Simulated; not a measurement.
CuSi128: results and run times by method

The system is a supercell of composition CuSi128. A run at the HSE06 level (129 atoms, 1×1×1 shifted k mesh) finished in 2.1 min, on one NVIDIA GB200 GPU and 8 threads of an Arm Neoverse V2. Every run below took under five minutes.

Cell: 129 atoms, edges of 15.366 Å, angles of 60°, 19.89 Å³ per atom. Single point with forces, populations and analysis of states, computed with an electronic-structure code. Settings: plane waves to 420 eV with PAW; a 1×1×1 shifted k mesh; spin-polarised; symmetry off. HSE06 took 2.1 min on one NVIDIA GB200 GPU and 8 threads of an Arm Neoverse V2. Result: largest force 0.084 eV/Å.

At one k point in this cell, the results of HSE06 may be off.

Starting cell: 129 atoms, edges of 15.366 Å, angles of 60°, 19.89 Å³ per atom. Its atoms' positions may differ from those above. Relaxation of the atoms, computed with an electronic-structure code. Further output: populations. Settings: plane waves to 420 eV with PAW; a 1×1×1 shifted k mesh; spin-polarised; symmetry off. PBEsol took 9.0 s on one NVIDIA GB200 GPU and 8 threads of an Arm Neoverse V2. Result: gap 0.05 eV, net moment 0.83 μB.

The HSE06 run was launched with:
    dft run in.yaml --threads 8 --pin off --max-ram 118750MiB --runs-dir r --events-out ev --progress --plain --backend cuda --devices 0, --max-vram 170GiB

Times are wall-clock times, each measured once on a shared host, where other jobs can slow it. Other jobs may have used the GPU too. The times of the program are those of a development build of December 2026. With spin, its times can include a search for a lower state. Gaps lie between the cell's highest filled and lowest empty level on the k mesh. Results belong to these settings; their convergence is not shown here.
